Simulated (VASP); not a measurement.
# KVH3: results and run times by method

The system is a crystal of composition KVH3. A run at the r²SCAN level (10 atoms, 6×6×6 k mesh) needed 7.0 min in VASP, with 1 MPI rank on an Intel Xeon Platinum 8488C (Sapphire Rapids). Every run below took under ten minutes.

Cell: 10 atoms, space group Pm-3m, edges of 5.503 Å, angles of 60°, 11.79 Å³ per atom. Single points with populations, run with VASP 6.6.1. Settings: a 6×6×6 k mesh; spin-polarised.
- PBE (plane waves to 500 eV with PAW (H, K_sv, V_sv)): 2.1 min with 1 MPI rank on an Intel Xeon; gap 1.59 eV, pressure 0.0 GPa
- r²SCAN (plane waves to 550 eV with PAW (H, K_sv, V_sv); also fields on a grid): 7.0 min with 1 MPI rank on an Intel Xeon Platinum 8488C (Sapphire Rapids); gap 2.49 eV, pressure −0.2 GPa

No ratio is drawn from the two times, since the runs differ in hardware and settings. The time of r²SCAN includes a first step with PBE, which took 2.2 min.

Each step of the r²SCAN run was launched with `mpirun -np 1 vasp_std > vasp.out`.

Each time is the wall time of a single run on a shared host, where other jobs can slow it. Gaps are read on the k mesh, which can miss the band edges. Results belong to these settings; their convergence is not shown here.
